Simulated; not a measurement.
# How long does r²SCAN take for CH2BNa?

CH2BNa (SMILES [BH2-]=[C+][Na]) has 5 atoms, and is taken here as neutral and with spin multiplicity 1. A run at the r²SCAN-D4/def2-SVP level (53 basis functions) finished in 1.2 s, on 1 thread of an Arm Neoverse V2.

Neighbour distances: Na–C 2.22 Å, B–C 1.40 Å, B–H 1.18 Å. Single points, computed with an electronic-structure code. Hardware for each run: 1 thread of an Arm Neoverse V2.

| Method | Basis | Energy (hartree) | Wall time | Notes |
| --- | --- | --- | --- | --- |
| r²SCAN-D4 | def2-SVP (53 functions) | −226.12650 | 1.2 s | no search from other starts |
| HF | STO-3G (21 functions) | −222.63832 | 0.08 s |  |

No ratio is drawn from the two times, since the runs differ in settings.

The r²SCAN-D4/def2-SVP run was launched with `dft run input.yaml --threads 1 --pin off --max-ram 2610MiB --events-out events.jsonl --progress --plain --runs-dir runs`.

Each time is the wall time of a single run on a host shared with other jobs, which makes it rough. The times of the program are those of a development build of December 2026. Unless noted, its times include a search for a lower state from other starts. Results belong to these settings; their convergence is not shown here.
